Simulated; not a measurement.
# What PBE and r²SCAN cost for PtGa2S4

The system is a crystal of composition PtGa2S4. A run at the r²SCAN level (7 atoms, 12×12×2 k mesh) took 36 s, on 1 thread of an Arm Neoverse V1. Every run below took under a minute.

Cell: 7 atoms, space group P-3m1, edges of 3.607, 3.607 and 15.524 Å, angles of 90°, 90° and 120°, 24.99 Å³ per atom. Single points with forces and stress, run with an electronic-structure code. Settings: no spin polarisation. Hardware for each run: 1 thread of an Arm Neoverse V1.

| Method | Basis | k mesh | Gap (eV) | Pressure (GPa) | Largest force (eV/Å) | Wall time |
| --- | --- | --- | --- | --- | --- | --- |
| PBE | PAW, 420 eV | 6×6×1 | 1.83 | 0.0 | 0.008 | 3.7 s |
| r²SCAN | PAW, 500 eV | 12×12×2 | 1.71 | −2.0 | 0.279 | 36 s |

No ratio is drawn from the two times, since the runs differ in settings.

The r²SCAN run was launched with `dft run input.yaml --threads 1 --pin off --max-ram 2560MiB --backend cpu --events-out ev --progress --plain --runs-dir out`.

Each time is the wall time of a single run on a host shared with other jobs, which makes it rough. The times of the program are those of a development build of December 2026. Gaps are read on the k mesh, which can miss the band edges. Results belong to these settings; their convergence is not shown here.
